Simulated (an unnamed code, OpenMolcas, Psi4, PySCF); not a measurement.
# Timings for C4H4: PBE, CCSD(T) and more

C4H4 (SMILES C#CC=C) has 8 atoms, and is taken here as neutral and with spin multiplicity 1. A run at the CCSD(T)/def2-TZVPP level (180 basis functions) needed 16 s in the unnamed code, on 4 threads of an Arm Neoverse V2.

Neighbour distances: C–C 1.20 to 1.42 Å, C–H 1.06 to 1.09 Å. Single points, run with the unnamed code.

| Method | Basis | Energy (hartree) | Correlation energy (hartree) | HOMO–LUMO gap (eV) | Dipole (D) | Wall time | Hardware | Notes |
| --- | --- | --- | --- | --- | --- | --- | --- | --- |
| LDA | def2-TZVPP (180 functions) | −153.33555 | – | 4.19 | – | 0.45 s | 4 threads, Arm Neoverse V2 |  |
| revPBE-D4 | def2-TZVPP (180 functions) | −154.76801 | – | 4.24 | – | 0.75 s | 4 threads, Arm Neoverse V2 |  |
| B97M-V | def2-TZVPP (180 functions) | −154.79812 | – | 4.64 | – | 3.1 s | 4 threads, Arm Neoverse V2 |  |
| r²SCAN-D4 | def2-TZVPP (180 functions) | −154.69489 | – | 4.58 | 0.40 | 1.6 s | 4 threads, Arm Neoverse V2 | also forces |
| HF | cc-pVDZ (76 functions) | −153.72119 | – | 12.48 | – | 1.4 s | 1 thread, Arm Neoverse V2 |  |
| HSE06-D4 | def2-TZVPP (180 functions) | −154.58972 | – | 5.44 | – | 1.0 s | 4 threads, Arm Neoverse V2 |  |
| LC-ωPBE | def2-TZVPP (180 functions) | −154.66757 | – | 11.08 | – | 0.90 s | 4 threads, Arm Neoverse V2 |  |
| PBE0-D4 | def2-TZVPP (180 functions) | −154.59905 | – | 6.21 | – | 0.90 s | 4 threads, Arm Neoverse V2 |  |
| PBE-QIDH | def2-TZVPP (180 functions) | −154.56713 | – | – | – | 1.6 s | 4 threads, Arm Neoverse V2 | 4 frozen orbitals |
| MP2 | def2-QZVPP (348 functions) | −154.43599 | −0.66042 | – | – | 8.0 s | 4 threads, Arm Neoverse V2 | 4 frozen orbitals |
| RPA@PBE | def2-TZVPP (180 functions) | −154.74152 | −1.00809 | – | – | 1.9 s | 4 threads, Arm Neoverse V2 | 4 frozen orbitals |
| CCSD(T) | def2-TZVPP (180 functions) | −154.44665 | −0.67760 | – | – | 16 s | 4 threads, Arm Neoverse V2 | 4 frozen orbitals |

On like hardware and at like settings, PBE-QIDH/def2-TZVPP took about 0.54 times as long as B97M-V/def2-TZVPP, RPA@PBE/def2-TZVPP about 0.60 times and CCSD(T)/def2-TZVPP about 5.1 times. A ratio under one can come from fewer iterations or a quieter host. No ratio to B97M-V/def2-TZVPP is drawn for LC-ωPBE/def2-TZVPP, PBE0-D4/def2-TZVPP or MP2/def2-QZVPP, because of different settings or a very short run.

The geometry is the same as above. Single points, run with Psi4 1.11. Settings: cc-pVDZ (76 functions). Each one ran with 1 thread of an Intel Xeon at 2.5 GHz (Skylake/Cascade Lake).

| Method | Energy (hartree) | Correlation energy (hartree) | HOMO–LUMO gap (eV) | Dipole (D) | Notes |
| --- | --- | --- | --- | --- | --- |
| PBE | −154.52915 | – | 4.29 | 0.34 | also forces |
| r²SCAN | −154.64192 | – | 4.64 | 0.37 | also forces |
| HF | −153.72119 | – | 12.48 | 0.49 | also forces |
| HSE06 | −154.55937 | – | 5.54 | 0.38 | also forces |
| DSD-PBEP86 | −154.39397 | – | – | – | 4 frozen orbitals; density fitting for correlation |
| MP2 | −154.23400 | −0.51281 | – | – | 4 frozen orbitals |
| MP3 | −154.25992 | −0.53873 | – | – | 4 frozen orbitals |
| CCSD(T) | −154.29019 | −0.56900 | – | – | 4 frozen orbitals |

With matching settings and hardware, MP3 took about as long as MP2. No ratio to MP2 is drawn for CCSD(T), because of possibly different loads on the hosts. MP2 gives 90 % of the correlation energy of CCSD(T). A busy host probably lengthened the run of CCSD(T).

The geometry is the same as above. Single points, run with PySCF 2.14.0. Settings: cc-pVDZ (76 functions). Each one ran with 1 thread of an Arm Neoverse V2.

| Method | Energy (hartree) | Correlation energy (hartree) | HOMO–LUMO gap (eV) | Dipole (D) | Notes |
| --- | --- | --- | --- | --- | --- |
| PBE | −154.52915 | – | 4.29 | 0.34 |  |
| r²SCAN | −154.64191 | – | 4.64 | 0.37 |  |
| B3LYP | −154.74340 | – | 5.89 | 0.36 |  |
| B2PLYP | −154.56848 | – | – | – | 4 frozen orbitals |
| CCSD(T) | −154.29019 | −0.56900 | – | – | 4 frozen orbitals |

On like hardware and at like settings, B3LYP took about as long as PBE, B2PLYP about as long and CCSD(T) about as long.

The geometry is the same as above. Single points, run with OpenMolcas 26.06. Settings: cc-pVDZ (76 functions). Hardware for each run: 1 thread of an Arm Neoverse V1.

| Method | Energy (hartree) | Correlation energy (hartree) | HOMO–LUMO gap (eV) | Dipole (D) | Notes |
| --- | --- | --- | --- | --- | --- |
| PBE | −154.52915 | – | 4.29 | 0.34 | also forces |
| r²SCAN | −154.64190 | – | 4.64 | 0.37 | also forces |
| HF | −153.72119 | – | 12.48 | 0.49 | also forces |
| B3LYP | −154.74340 | – | 5.89 | 0.36 | also forces |
| B2PLYP | −154.56848 | – | – | – | 4 frozen orbitals |
| MP2 | −154.23400 | −0.51281 | – | – | 4 frozen orbitals |
| CCSD(T) | −154.29019 | −0.56900 | – | – | 4 frozen orbitals |

MP2 gives 90 % of the correlation energy of CCSD(T).

The CCSD(T)/def2-TZVPP run was launched with `dft run in.yaml --threads 4 --pin off --events-out ev --progress --plain --max-ram 10444MiB`.

Each time is the wall time of a single run on a shared host, where other jobs can slow it. The unnamed code was a development build of December 2026, and later builds may differ in speed. Unless noted, its times include a search for a lower state from other starts. The results hold for the settings shown, and need not be converged.
